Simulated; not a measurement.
# Timings for CH3F2Si: PBE, CCSD(T) and more

CH3F2Si has 7 atoms, and is taken here with a charge of +1 and with spin multiplicity 1. A run at the CCSD(T)/def2-TZVPP level (177 basis functions) took 39 s, on 2 threads of an Intel Xeon Platinum 8259CL (Cascade Lake). Every run below took under a minute.

Neighbour distances: Si–C 1.98 Å, C–F 1.25 Å, Si–H 1.47 to 1.48 Å. Single points, run with an electronic-structure code. Settings: def2-TZVPP (177 functions). Each run used 2 threads of an Intel Xeon Platinum 8259CL (Cascade Lake).

| Method | Energy (hartree) | Correlation energy (hartree) | HOMO–LUMO gap (eV) | Wall time | Notes |
| --- | --- | --- | --- | --- | --- |
| PBE-D4 | −528.45592 | – | – | 2.3 s |  |
| r²SCAN-D4 | −528.70894 | – | – | 3.2 s |  |
| B3LYP-D4 | −528.86731 | – | – | 2.8 s |  |
| PBE0-D4 | −528.48117 | – | 6.51 | 2.6 s |  |
| ωB97M-V | −528.75279 | – | – | 7.0 s |  |
| CCSD(T) | −528.00903 | −0.80055 | – | 39 s | 8 frozen orbitals |

With matching settings and hardware, r²SCAN-D4 took about 1.4 times as long as PBE-D4, ωB97M-V about 3.1 times and CCSD(T) about 17 times.

The CCSD(T) run was launched with `dft run in.yaml --threads 2 --pin off --events-out ev --progress --plain --max-ram 4352MiB`.

Times are wall-clock times, each measured once on a shared host, where other jobs can slow it. The times of the program are those of a development build of December 2026. Unless noted, its times include a search for a lower state from other starts. Results belong to these settings; their convergence is not shown here.
